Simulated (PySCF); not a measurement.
# The cost of calculations on C4H10BN

C4H10BN (SMILES BN1CCCC1) has 16 atoms, and is taken here as neutral and with spin multiplicity 1. An NMR calculation at the PBE0/pcSseg-1 level (152 basis functions) took 31 s in PySCF, on 1 thread of an Arm Neoverse N1. Every run below took under a minute.

Neighbour distances include: C–N 1.45 Å, B–N 1.37 Å, C–C 1.53 to 1.54 Å, C–H 1.09 to 1.10 Å. NMR calculations with field gradients, run with PySCF 2.14.0 (with in-house routines). Settings: density fitting.

| Method | Basis | Mean C shielding (ppm) | Mean H shielding (ppm) | HOMO–LUMO gap (eV) | Wall time | Hardware |
| --- | --- | --- | --- | --- | --- | --- |
| PBE0 | pcSseg-1 (152 functions) | 144.6 | 28.61 | 7.59 | 31 s | 1 thread, Arm Neoverse N1 |
| X3LYP | pcSseg-0 (74 functions) | 147.1 | 30.03 | 7.62 | 6.8 s | 1 thread, Arm Neoverse V1 |

No ratio is drawn from the two times, since the runs differ in hardware and settings.

Each time is the wall time of a single run on a shared host, where other jobs can slow it. The results hold for the settings shown, and need not be converged.
